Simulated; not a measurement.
Timings for In4As4: PBE, PBE0 and more

In4As4 has 8 atoms, and is taken here with a charge of −1 and with spin multiplicity 2. A run at the PBE0-D4/def2-SVP level (232 basis functions) finished in 79 s, on 4 threads of an Arm Neoverse N1, building on an earlier run.

Neighbour distances: In–In 3.33 to 3.48 Å, In–As 2.60 to 3.17 Å, As–As 2.51 to 2.53 Å. Single points, run with an electronic-structure code. Settings: def2-SVP (232 functions); unrestricted; no search from other starts; core potential; started from an earlier run. Hardware for each run: 4 threads of an Arm Neoverse N1.

Method     Energy (hartree)  Wall time  Notes
PBE-D4     −9701.99997       29 s       also forces
revPBE-D4  −9702.82210       26 s
r²SCAN-D4  −9703.56010       58 s
HF         −9692.76728       73 s
PBE0-D4    −9702.22378       79 s

No ratio to PBE-D4 is drawn for r²SCAN-D4 or PBE0-D4, since the runs differ in settings. ⟨S²⟩ of the unrestricted determinant reaches 0.93, against 0.75 for a pure spin state.

The PBE0-D4 run was launched with:
    dft run in.yaml --threads 4 --pin off --events-out ev --progress --plain --max-ram 6963MiB

Times are wall-clock times, each measured once on a host shared with other jobs, which makes it rough. The program was a development build of December 2026, and later builds may differ in speed. The results hold for the settings shown, and need not be converged.
